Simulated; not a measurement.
# C2H9BS at 11 levels of theory: results, times and hardware

C2H9BS (SMILES C[BH-](C)[SH2+]) has 13 atoms, and is taken here as neutral and with spin multiplicity 1. A run at the CCSD(T)/def2-TZVPP level (261 basis functions) took 1.9 min, on 4 threads of an Arm Neoverse V2. Every run below took under five minutes.

Neighbour distances include: B–S 2.08 Å, B–C 1.60 Å, S–H 1.34 to 1.35 Å, C–H 1.09 to 1.10 Å. Single points, run with an electronic-structure code. Hardware for each run: 4 threads of an Arm Neoverse V2.

| Method | Basis | Energy (hartree) | Correlation energy (hartree) | HOMO–LUMO gap (eV) | Dipole (D) | Wall time | Notes |
| --- | --- | --- | --- | --- | --- | --- | --- |
| LDA | def2-TZVPP (261 functions) | −502.25856 | – | 5.30 | – | 1.1 s |  |
| BLYP-D4 | def2-TZVPP (261 functions) | −504.65738 | – | 5.39 | – | 1.9 s |  |
| B97M-V | def2-TZVPP (261 functions) | −504.63018 | – | 5.90 | – | 8.0 s |  |
| r²SCAN-D4 | def2-TZVPP (261 functions) | −504.62151 | – | 5.95 | 3.07 | 4.3 s | also forces |
| HSE06-D4 | def2-TZVPP (261 functions) | −504.43042 | – | 6.90 | – | 2.8 s |  |
| LC-ωPBE | def2-TZVPP (261 functions) | −504.54148 | – | 12.80 | – | 2.3 s |  |
| PBE0-D4 | def2-TZVPP (261 functions) | −504.44616 | – | 7.69 | – | 2.6 s |  |
| B2PLYP | def2-TZVPP (261 functions) | −504.47706 | – | – | – | 4.8 s | 8 frozen orbitals |
| MP2 | def2-QZVPP (511 functions) | −503.96785 | −0.72415 | – | – | 21 s | 8 frozen orbitals |
| RPA@PBE | def2-TZVPP (261 functions) | −504.37570 | −1.19212 | – | – | 4.8 s | 8 frozen orbitals |
| CCSD(T) | def2-TZVPP (261 functions) | −503.99476 | −0.76764 | – | – | 1.9 min | 8 frozen orbitals |

At the same numerical settings on the same kind of machine, B2PLYP/def2-TZVPP took about 4.1 times as long as LDA/def2-TZVPP, RPA@PBE/def2-TZVPP about 4.1 times and CCSD(T)/def2-TZVPP about 100 times. No ratio to LDA/def2-TZVPP is drawn for r²SCAN-D4/def2-TZVPP or MP2/def2-QZVPP, since the runs differ in settings.

The CCSD(T)/def2-TZVPP run was launched with `dft run in.yaml --threads 4 --pin off --events-out ev --progress --plain --max-ram 10444MiB`.

Times are wall-clock times, each measured once on a shared host, where other jobs can slow it. The program was a development build of December 2026, and later builds may differ in speed. Unless noted, its times include a search for a lower state from other starts. Results belong to these settings; their convergence is not shown here.
